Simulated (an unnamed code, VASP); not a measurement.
# How long does r²SCAN take for SrO?

The system is a periodic cell of composition SrO. A relaxation of the atoms at the r²SCAN level (32 atoms, 2×2×2 shifted k mesh) finished in 72 s in the unnamed code, on 8 threads of an Arm Neoverse V2.

Starting cell: 32 atoms, space group P1, edges of 8.937 Å, angles of 109.5°, 17.17 Å³ per atom. Relaxation of the atoms, run with the unnamed code. Settings: plane waves to 500 eV with PAW; a 2×2×2 shifted k mesh; no spin polarisation. r²SCAN took 72 s on 8 threads of an Arm Neoverse V2. Result: gap 4.16 eV.

Another cell: 32 atoms, space group Fm-3m, edges of 8.998 Å, angles of 109.5°, 17.52 Å³ per atom. Single point with fields on a grid, computed with VASP 6.6.1. Settings: plane waves to 520 eV with PAW (O, Sr_sv); a 2×2×2 shifted k mesh; no spin polarisation; PBE. Result: gap 3.63 eV, pressure 0.5 GPa.

The r²SCAN run was launched with `dft run input.yaml --threads 8 --pin off --max-ram 14336MiB --backend cpu --events-out ev --progress --plain --runs-dir out`.

Each time is the wall time of a single run on a host shared with other jobs, which makes it rough. The times of the unnamed code are those of a development build of December 2026. Gaps are read on the k mesh, which can miss the band edges. Results belong to these settings; their convergence is not shown here.
